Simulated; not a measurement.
The cost of calculations on C2H6AlCl3O

C2H6AlCl3O has 13 atoms, and is taken here with a charge of −1 and with spin multiplicity 2. A run at the PBE0-D3(BJ)-ATM/cc-pVDZ level (144 basis functions) needed 31 s, on 4 threads of an Arm Neoverse V2. Every run below took under a minute.

Neighbour distances: Al–Cl 2.11 Å, Al–O 1.92 Å, C–O 1.44 Å, C–H 1.09 Å. Single points with forces, run with an electronic-structure code. Settings: unrestricted. Each one ran with 4 threads of an Arm Neoverse V2.

Method           Basis                        Energy (hartree)  Wall time
wPBEh            def2-mTZVPP (195 functions)  −1777.67184       16 s
PBE0-D3(BJ)-ATM  cc-pVDZ (144 functions)      −1777.51774       31 s

No ratio is drawn from the two times, since the runs differ in settings.

The PBE0-D3(BJ)-ATM/cc-pVDZ run was launched with:
    dft run in.yaml --threads 4 --pin off --events-out ev --progress --plain --max-ram 11315MiB

Times are wall-clock times, each measured once on a shared host, where other jobs can slow it. The program was a development build of December 2026, and later builds may differ in speed. Unless noted, its times include a search for a lower state from other starts. Results belong to these settings; their convergence is not shown here.
